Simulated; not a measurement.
# The cost of calculations on CH5N2

CH5N2 (SMILES N[CH-]N) has 8 atoms, and is taken here with a charge of −1 and with spin multiplicity 1. A geometry optimisation at the B3LYP-D4/def2-SVP level (67 basis functions) finished in 56 s, on 1 thread of an Arm Neoverse N1. Every run below took under a minute.

Neighbour distances at the start: C–N 1.56 Å, N–H 1.02 to 1.03 Å, C–H 1.15 Å. Geometry optimisations, run with an electronic-structure code.

| Method | Basis | Energy (hartree) | Wall time | Hardware | Notes |
| --- | --- | --- | --- | --- | --- |
| BLYP-D4 | 6-31G* (55 functions) | −150.42323 | 40 s | 1 thread, Arm Neoverse V2 |  |
| PBE | def2-SVP (67 functions) | −150.19706 | 49 s | 1 thread, Arm Neoverse V1 | unrestricted |
| B3LYP-D4 | def2-SVP (67 functions) | −150.39263 | 56 s | 1 thread, Arm Neoverse N1 |  |

No ratio to PBE/def2-SVP is drawn for B3LYP-D4/def2-SVP, since the runs differ in hardware and settings.

Neighbour distances: C–N 1.56 Å, N–H 1.02 to 1.03 Å, C–H 1.15 Å. Single point, computed with an electronic-structure code. Settings: def2-SVPD (100 functions); no search from other starts. r²SCAN-D4 took 1.2 s on 2 threads of an Arm Neoverse V1. Result: energy −150.32264 hartree.

The B3LYP-D4/def2-SVP run was launched with `dft run input.yaml --threads 1 --pin off --max-ram 2048MiB --backend cpu --events-out ev --progress --plain --runs-dir out`.

Each time is the wall time of a single run on a shared host, where other jobs can slow it. The times of the program are those of a development build of December 2026. Unless noted, its times include a search for a lower state from other starts. Results belong to these settings; their convergence is not shown here.
